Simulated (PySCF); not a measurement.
# How long does PBE0 take for C16H19OP?

C16H19OP (SMILES CC(C)(C)P(=O)(c1ccccc1)c1ccccc1) has 37 atoms, and is taken here as neutral and with spin multiplicity 1. An NMR calculation at the PBE0/pcSseg-2 level (921 basis functions) needed 2.9 min in PySCF, on 4 threads of an Arm Neoverse V1. Every run below took under five minutes.

Neighbour distances: P–O 1.51 Å, C–P 1.82 to 1.86 Å, C–C 1.39 to 1.53 Å, C–H 1.09 to 1.10 Å. NMR calculations, computed with PySCF 2.14.0 (with in-house routines). Settings: pcSseg-2 (921 functions); density fitting. Hardware for each run: 4 threads of an Arm Neoverse V1.
- KT3: 70 s; mean C shielding 77.4 ppm, mean H shielding 26.73 ppm, HOMO–LUMO gap 4.10 eV
- PBE0: 2.9 min; mean C shielding 71.2 ppm, mean H shielding 26.46 ppm, HOMO–LUMO gap 6.17 eV

No ratio is drawn from the two times, since the runs differ in settings.

Times are wall-clock times, each measured once on a shared host, where other jobs can slow it. The results hold for the settings shown, and need not be converged.
